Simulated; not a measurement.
C6H9MnO3S6 at 6 levels of theory: results, times and hardware

C6H9MnO3S6 has 25 atoms, and is taken here with a charge of +1 and with spin multiplicity 4, which need not be its ground state. A run at the PBE0-D4/def2-TZVP level (600 basis functions) needed 12 s, on one NVIDIA H100 GPU and 2 threads of an AMD EPYC 7R13 (Zen 3). Every run below took under a minute.

Neighbour distances: Mn–S 2.38 to 2.64 Å, C–S 1.69 to 1.73 Å, C–O 1.32 to 1.43 Å, C–H 1.10 Å. Single points, computed with an electronic-structure code. Settings: def2-TZVP (600 functions); unrestricted; no search from other starts; density fitting. Each run used one NVIDIA H100 GPU and 2 threads of an AMD EPYC 7R13 (Zen 3).

Method        Energy (hartree)  Wall time  Notes
PBE-D4        −3998.33156       6.0 s      started from an earlier run
revPBE-D4     −3999.49844       6.0 s      started from an earlier run
r²SCAN-D4     −3999.64917       7.5 s      started from an earlier run
CAM-B3LYP-D4  −3999.93581       9.5 s      started from an earlier run
PBE0-D4       −3998.48809       12 s
r²SCANh-D4    −3999.57728       9.0 s      started from an earlier run

No ratio to PBE-D4 is drawn for the higher levels, because of different settings or a start from an earlier run. ⟨S²⟩ of the unrestricted determinant reaches 4.39, against 3.75 for a pure spin state.

The PBE0-D4 run was launched with:
    dft run in.yaml --threads 2 --pin off --events-out ev --progress --plain --max-ram 22528MiB --backend cuda --devices 0, --max-vram 18GiB

Each time is the wall time of a single run on a host shared with other jobs, which makes it rough. Other jobs may have used the GPU too. The times of the program are those of a development build of December 2026. Results belong to these settings; their convergence is not shown here.
